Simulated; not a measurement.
CuSi48C47 at 2 levels of theory: results, times and hardware

The system is a supercell of composition CuSi48C47 with a charge of −1 per cell. A run at the HSE06 level (96 atoms, 1×1×1 shifted k mesh) took 54 s, on one NVIDIA GB300 GPU and 8 threads of an Arm Neoverse V2.

Cell: 96 atoms, edges of 9.234, 10.663 and 10.076 Å, angles of 90°, 10.33 Å³ per atom. Single point with forces, populations and analysis of states, run with an electronic-structure code. Settings: plane waves to 420 eV with PAW; a 1×1×1 shifted k mesh; spin-polarised; symmetry off. HSE06 took 54 s on one NVIDIA GB300 GPU and 8 threads of an Arm Neoverse V2. Result: largest force 0.154 eV/Å.

At one k point in this cell, the results of HSE06 may be off.

Starting cell: 96 atoms, edges of 9.234, 10.663 and 10.076 Å, angles of 90°, 10.33 Å³ per atom. Its atoms' positions may differ from those above. Relaxation of the atoms, run with an electronic-structure code. Further output: populations. Settings: plane waves to 420 eV with PAW; a 1×1×1 shifted k mesh; no spin polarisation; symmetry off. PBEsol took 17 s on one NVIDIA GB300 GPU and 8 threads of an Arm Neoverse V2. Result: gap 0.57 eV.

The HSE06 run was launched with:
    dft run in.yaml --threads 8 --pin off --max-ram 118750MiB --runs-dir r --events-out ev --progress --plain --backend cuda --devices 0,

Each time is the wall time of a single run on a host shared with other jobs, which makes it rough. Other jobs may have used the GPU too. The program was a development build of December 2026, and later builds may differ in speed. With spin, its times can include a search for a lower state. Gaps lie between the cell's highest filled and lowest empty level on the k mesh. The results hold for the settings shown, and need not be converged.
